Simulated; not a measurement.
# What HF and r²SCAN cost for GaGePH6

GaGePH6 (SMILES [GaH2][PH2+][GeH2-]) has 9 atoms, and is taken here as neutral and with spin multiplicity 1. A run at the r²SCAN-D4/def2-SVP level (112 basis functions) took 2.6 s, on 2 threads of an Arm Neoverse V2.

Neighbour distances include: Ge–P 2.42 Å, Ga–P 2.35 Å, Ge–H 1.61 to 1.62 Å, Ga–H 1.59 Å. Single points, run with an electronic-structure code. Each run used 2 threads of an Arm Neoverse V2.
- r²SCAN-D4 (def2-SVP, 112 functions; no search from other starts): 2.6 s; energy −4346.11348 hartree, HOMO–LUMO gap 2.47 eV
- HF (STO-3G, 51 functions): 1.6 s; energy −4292.94636 hartree

No ratio is drawn from the two times, since the runs differ in settings.

The r²SCAN-D4/def2-SVP run was launched with `dft run input.yaml --threads 2 --pin off --max-ram 4350MiB --events-out events.jsonl --progress --plain --runs-dir runs`.

Each time is the wall time of a single run on a shared host, where other jobs can slow it. The program was a development build of December 2026, and later builds may differ in speed. Unless noted, its times include a search for a lower state from other starts. Results belong to these settings; their convergence is not shown here.
